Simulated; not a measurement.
# What PBE and CCSD(T) cost for C3H13GaO4Si

C3H13GaO4Si has 22 atoms, and is taken here as neutral and with spin multiplicity 1. A run at the CCSD(T)/def2-TZVPP level took 34 s, on one NVIDIA H100 GPU and 4 threads of an AMD EPYC 7R13 (Zen 3). Every run below took under a minute.

Neighbour distances include: Ga–O 2.18 Å, Ga–C 1.98 to 2.00 Å, Si–O 1.63 to 1.69 Å, O–H 0.96 to 0.97 Å. Single points, run with an electronic-structure code. Settings: def2-TZVPP. Each one ran with one NVIDIA H100 GPU and 4 threads of an AMD EPYC 7R13 (Zen 3).

| Method | Energy (hartree) | Dipole (D) | Wall time | Notes |
| --- | --- | --- | --- | --- |
| LDA | −2630.34089 | 1.78 | 3.7 s | also forces |
| PBE-D4 | −2636.90621 | 1.88 | 3.1 s | also forces |
| B97M-V | −2637.30029 | 1.94 | 4.6 s | also forces |
| r²SCAN-D4 | −2637.58479 | 1.90 | 3.4 s | also forces |
| B3LYP-D4 | −2637.94386 | 1.90 | 6.1 s | also forces |
| PBE0-D4 | −2636.99917 | 1.88 | 4.1 s | also forces |
| ωB97M-V | −2637.54933 | 1.91 | 6.9 s | also forces |
| PBE-QIDH | −2636.45867 | – | 4.8 s |  |
| MP2 | −2634.96133 | – | 4.5 s |  |
| CCSD(T) | −2635.08455 | – | 34 s |  |

No ratio to PBE-D4 is drawn for the higher levels, because of different settings or a GPU on a shared host.

Each time is the wall time of a single run on a shared host, where other jobs can slow it. Other jobs may have used the GPU too. The program was a development build of December 2026, and later builds may differ in speed. Unless noted, its times include a search for a lower state from other starts. Results belong to these settings; their convergence is not shown here.
